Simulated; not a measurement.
What PBE and MP2 cost for C7H5F3O2OsP

C7H5F3O2OsP has 19 atoms, and is taken here with a charge of +1 and with spin multiplicity 1. A run at the MP2/def2-SVP level (243 basis functions) finished in 15 s, on 6 threads of an Intel Xeon at 2.5 GHz, building on an earlier run. Every run below took under a minute.

Neighbour distances include: Os–P 2.26 Å, Os–C 1.92 to 2.30 Å, P–F 1.58 to 1.59 Å, C–O 1.15 Å. Single points, computed with an electronic-structure code. Settings: no search from other starts; core potential; started from an earlier run. Hardware for each run: 6 threads of an Intel Xeon at 2.5 GHz.

Method      Basis                      Energy (hartree)  Correlation energy (hartree)  HOMO–LUMO gap (eV)  Wall time  Notes
PBE-D4      def2-TZVP (479 functions)  −1151.27135       –                             4.59                18 s       also forces
r²SCAN-D4   def2-TZVP (479 functions)  −1151.80742       –                             4.99                31 s
B3LYP-D4    def2-TZVP (479 functions)  −1152.17397       –                             6.19                35 s
PBE0-D4     def2-TZVP (479 functions)  −1151.23125       –                             6.67                42 s
r²SCAN0-D4  def2-TZVP (479 functions)  −1151.62172       –                             6.94                50 s
MP2         def2-SVP (243 functions)   −1148.30856       −2.42755                      –                   15 s       17 frozen orbitals

No ratio to PBE-D4/def2-TZVP is drawn for the higher levels, since the runs differ in settings.

The MP2/def2-SVP run was launched with:
    dft run in.yaml --threads 6 --pin off --events-out ev --progress --plain --max-ram 7833MiB

Times are wall-clock times, each measured once on a shared host, where other jobs can slow it. The times of the program are those of a development build of December 2026. Results belong to these settings; their convergence is not shown here.
